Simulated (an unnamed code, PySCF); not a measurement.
# The cost of calculations on C5H11B

C5H11B (SMILES BC(C=C)CC) has 17 atoms, and is taken here as neutral and with spin multiplicity 1.

Neighbour distances: C–C 1.33 to 1.53 Å, B–C 1.57 Å, C–H 1.08 to 1.09 Å, B–H 1.17 Å. Single points, computed with the unnamed code. Hardware for each run: 2 threads of an Intel Xeon Platinum 8259CL (Cascade Lake).
- r²SCAN-D4 (def2-SVP, 139 functions; no search from other starts): 4.5 s; energy −221.64405 hartree, HOMO–LUMO gap 4.68 eV
- HF (STO-3G, 41 functions): 0.65 s; energy −217.75268 hartree

No ratio is drawn from the two times, since the runs differ in settings.

Neighbour distances: C–C 1.33 to 1.53 Å, B–C 1.57 Å, C–H 1.08 to 1.09 Å, B–H 1.17 Å. NMR calculation with field gradients and fields on a grid, computed with PySCF 2.14.0 (with in-house routines). Settings: pcSseg-1 (157 functions); density fitting; PBE0. Result: mean C shielding 112.6 ppm, mean H shielding 28.41 ppm, HOMO–LUMO gap 6.27 eV.

The r²SCAN-D4/def2-SVP run was launched with `dft run input.yaml --threads 2 --pin off --max-ram 5220MiB --events-out events.jsonl --progress --plain --runs-dir runs`.

Each time is the wall time of a single run on a shared host, where other jobs can slow it. The times of the unnamed code are those of a development build of December 2026. Unless noted, its times include a search for a lower state from other starts. The results hold for the settings shown, and need not be converged.
